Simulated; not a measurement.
# C8H19GaO2 at 2 levels of theory: results, times and hardware

C8H19GaO2 has 30 atoms, and is taken here with a charge of +1 and with spin multiplicity 2. A run at the PBE0-D4/def2-SVP level (267 basis functions) finished in 25 s, on 4 threads of an Arm Neoverse V2. Every run below took under a minute.

Neighbour distances include: Ga–O 2.33 Å, C–O 1.44 Å, C–C 1.53 to 1.55 Å, Ga–H 1.59 to 1.60 Å. Single points, run with an electronic-structure code. Settings: def2-SVP (267 functions); unrestricted; no search from other starts. Each run used 4 threads of an Arm Neoverse V2.
- PBE-D4 (started from an earlier run): 11 s; energy −2389.79178 hartree
- PBE0-D4: 25 s; energy −2389.87141 hartree

No cost ratio is given, since the runs differ in settings.

The PBE0-D4 run was launched with `dft run in.yaml --threads 4 --pin off --events-out ev --progress --plain --max-ram 6963MiB`.

Times are wall-clock times, each measured once on a host shared with other jobs, which makes it rough. The program was a development build of December 2026, and later builds may differ in speed. The results hold for the settings shown, and need not be converged.
